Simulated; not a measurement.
# What PBE and CCSD(T) cost for CH5AlBO

CH5AlBO has 9 atoms, and is taken here with a charge of +1 and with spin multiplicity 1. A run at the CCSD(T)/def2-TZVPP level (205 basis functions) took 66 s, on 2 threads of an Intel Xeon Platinum 8259CL (Cascade Lake). Every run below took under five minutes.

Neighbour distances include: Al–O 1.99 Å, Al–B 2.13 Å, C–O 1.36 Å, Al–H 1.56 Å. Single points, run with an electronic-structure code. Settings: def2-TZVPP (205 functions). Each run used 2 threads of an Intel Xeon Platinum 8259CL (Cascade Lake).

| Method | Energy (hartree) | Correlation energy (hartree) | HOMO–LUMO gap (eV) | Wall time | Notes |
| --- | --- | --- | --- | --- | --- |
| PBE-D4 | −382.92350 | – | – | 3.5 s |  |
| r²SCAN-D4 | −383.12805 | – | – | 5.5 s |  |
| B3LYP-D4 | −383.28693 | – | – | 4.0 s |  |
| PBE0-D4 | −382.95938 | – | 4.66 | 4.5 s |  |
| ωB97M-V | −383.17007 | – | – | 12 s |  |
| CCSD(T) | −382.52611 | −0.60012 | – | 66 s | 8 frozen orbitals |

At the same numerical settings on the same kind of machine, r²SCAN-D4 took about 1.6 times as long as PBE-D4, ωB97M-V about 3.3 times and CCSD(T) about 19 times.

The CCSD(T) run was launched with `dft run in.yaml --threads 2 --pin off --events-out ev --progress --plain --max-ram 4352MiB`.

Each time is the wall time of a single run on a shared host, where other jobs can slow it. The program was a development build of December 2026, and later builds may differ in speed. Unless noted, its times include a search for a lower state from other starts. Results belong to these settings; their convergence is not shown here.
